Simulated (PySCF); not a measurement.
# SiP2H5Br: results and run times by method

SiP2H5Br (SMILES P[SiH](P)Br) has 9 atoms, and is taken here as neutral and with spin multiplicity 1. An NMR calculation at the PBE0/pcSseg-1 level (138 basis functions) finished in 13 s in PySCF, on 1 thread of an Arm Neoverse V1. Every run below took under a minute.

Neighbour distances: Si–Br 2.24 Å, Si–P 2.25 to 2.26 Å, P–H 1.38 to 1.39 Å, Si–H 1.46 Å. NMR calculations, computed with PySCF 2.14.0 (with in-house routines). Settings: density fitting.
- OPBE (pcseg-1, 106 functions): 14 s on 1 thread of an Arm Neoverse V1; mean H shielding 29.06 ppm, HOMO–LUMO gap 5.07 eV
- PBE0 (pcSseg-1, 138 functions; also field gradients): 13 s on 1 thread of an Arm Neoverse V1; mean H shielding 29.13 ppm, HOMO–LUMO gap 6.91 eV
- mPW1PW91 (pcSseg-1, 138 functions): 9.4 s on 1 thread of an Arm Neoverse V2; mean H shielding 29.20 ppm, HOMO–LUMO gap 6.92 eV

No ratio to OPBE/pcseg-1 is drawn for PBE0/pcSseg-1 or mPW1PW91/pcSseg-1, since the runs differ in hardware or settings.

Each time is the wall time of a single run on a host shared with other jobs, which makes it rough. The results hold for the settings shown, and need not be converged.
